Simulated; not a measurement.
# Timings for C8H5NO2RuS: PBE, PBE0 and more

C8H5NO2RuS has 18 atoms, and is taken here with a charge of +1 and with spin multiplicity 2. A run at the PBE0-D4/def2-TZVP level (448 basis functions) finished in 48 s, on 4 threads of an AMD EPYC 7R43 (Zen 3).

Neighbour distances include: Ru–S 2.43 Å, Ru–C 1.86 to 2.29 Å, C–S 1.69 Å, C–O 1.16 Å. Single points, run with an electronic-structure code. Settings: def2-TZVP (448 functions); unrestricted; no search from other starts; core potential. Each run used 4 threads of an AMD EPYC 7R43 (Zen 3).
- PBE-D4 (started from an earlier run): 18 s; energy −1005.49595 hartree
- r²SCAN-D4 (started from an earlier run): 36 s; energy −1005.94933 hartree
- PBE0-D4: 48 s; energy −1005.45713 hartree

No ratio to PBE-D4 is drawn for r²SCAN-D4 or PBE0-D4, because of different settings or a start from an earlier run.

The PBE0-D4 run was launched with `dft run in.yaml --threads 4 --pin off --events-out ev --progress --plain --max-ram 6963MiB`.

Times are wall-clock times, each measured once on a host shared with other jobs, which makes it rough. The times of the program are those of a development build of December 2026. Results belong to these settings; their convergence is not shown here.
